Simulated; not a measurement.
How long does CCSD(T) take for CH6O3SeZr?

CH6O3SeZr has 12 atoms, and is taken here with a charge of +1 and with spin multiplicity 2. A run at the CCSD(T)/def2-TZVPP level (312 basis functions) finished in 5.7 min, on one NVIDIA H100 GPU and 2 threads of an AMD EPYC 7R13 (Zen 3).

Neighbour distances include: Zr–Se 2.60 Å, Zr–O 1.91 to 1.92 Å, C–Se 1.97 Å, O–H 0.95 Å. Single points, run with an electronic-structure code. Settings: unrestricted; core potential. Each one ran with one NVIDIA H100 GPU and 2 threads of an AMD EPYC 7R13 (Zen 3).

Method     Basis                       Energy (hartree)  Correlation energy (hartree)  Wall time  Notes
PBE-D4     def2-TZVPP (312 functions)  −2715.45084       –                             12 s
r²SCAN-D4  def2-TZVPP (312 functions)  −2715.96312       –                             15 s
B3LYP-D4   def2-TZVPP (312 functions)  −2716.15019       –                             12 s
PBE0-D4    def2-TZVPP (312 functions)  −2715.49670       –                             11 s
ωB97M-V    def2-TZVPP (312 functions)  −2715.76648       –                             22 s
B2PLYP     def2-TZVPP (312 functions)  −2715.43633       –                             28 s       13 frozen orbitals
MP2        def2-QZVPP (578 functions)  −2714.41889       −1.91474                      19 s       13 frozen orbitals
CCSD(T)    def2-TZVPP (312 functions)  −2714.01115       −1.57112                      5.7 min    13 frozen orbitals

No ratio to PBE-D4/def2-TZVPP is drawn for the higher levels, because of different settings or searches for a lower state.

The CCSD(T)/def2-TZVPP run was launched with:
    dft run in.yaml --threads 2 --pin off --events-out ev --progress --plain --max-ram 32768MiB --backend cuda --devices 0, --max-vram 18GiB

Times are wall-clock times, each measured once on a shared host, where other jobs can slow it. Other jobs may have used the GPU too. The program was a development build of December 2026, and later builds may differ in speed. Unless noted, its times include a search for a lower state from other starts. Results belong to these settings; their convergence is not shown here.
